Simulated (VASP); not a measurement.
# PbO2 at 5 levels of theory: results, times and hardware

The system is a periodic cell of composition PbO2. A run at the G₀W₀@PBE level (3 atoms, 2×2×2 k mesh) took 2.8 min in VASP, with 1 MPI rank on an Intel Xeon. Every run below took under five minutes.

Cell: 3 atoms, space group P1, edges of 3.134, 3.362 and 5.192 Å, angles of 92.7°, 87.1° and 119.6°, 15.83 Å³ per atom. Single points, run with VASP 6.6.1. Settings: no spin polarisation.

| Method | Basis | k mesh | Gap (eV) | Pressure (GPa) | Largest force (eV/Å) | Wall time | Hardware | Notes |
| --- | --- | --- | --- | --- | --- | --- | --- | --- |
| PBE | PAW (O, Pb_d), 600 eV | 2×2×2 | 1.03 | 36.3 | 16.037 | 8.7 s | 1 MPI rank, Intel Xeon Platinum 8488C (Sapphire Rapids) | also forces and stress |
| r²SCAN | PAW (O, Pb_d), 660 eV | 3×3×3 | 1.36 | 30.6 | 16.289 | 44 s | 1 MPI rank, Intel Xeon 6975P-C (Granite Rapids) | also forces and stress |
| HF | PAW (O, Pb_d), 520 eV | 2×2×2 | 10.42 | 21.6 | 16.695 | 1.8 min | 1 MPI rank, Intel Xeon 6975P-C (Granite Rapids) | also forces and stress |
| HSE06 | PAW (O, Pb_d), 520 eV | 2×2×2 | 2.39 | 28.9 | 15.978 | 62 s | 1 MPI rank, Intel Xeon 6975P-C (Granite Rapids) | also forces and stress |
| G₀W₀@PBE | PAW (O_GW, Pb_d_GW), 500 eV | 2×2×2 | 1.79 | – | – | 2.8 min | 1 MPI rank, Intel Xeon | 320 bands; screening to 200 eV; PRECFOCK = Fast |

With matching settings and hardware, HSE06 took about 0.59 times as long as HF. A ratio under one can come from fewer iterations or a quieter host. No ratio to HF is drawn for G₀W₀@PBE, since the runs differ in hardware and settings. The 1.79 eV of G₀W₀@PBE is a quasiparticle gap; its starting point has 1.03 eV. The forces show that the atoms are well away from equilibrium. The times of r²SCAN, HF and HSE06 include a first step with PBE, which took 11 s, 5.2 s and 4.5 s. Of the 2.8 min for G₀W₀@PBE, the GW step itself took 2.0 min.

Each step of the G₀W₀@PBE run was launched with `mpirun -np 1 vasp_std > vasp.out`.

Each time is the wall time of a single run on a host shared with other jobs, which makes it rough. Gaps are read on the k mesh, which can miss the band edges. The 2×2×2 and 3×3×3 meshes are coarse, and a denser one would cost more. Results belong to these settings; their convergence is not shown here.
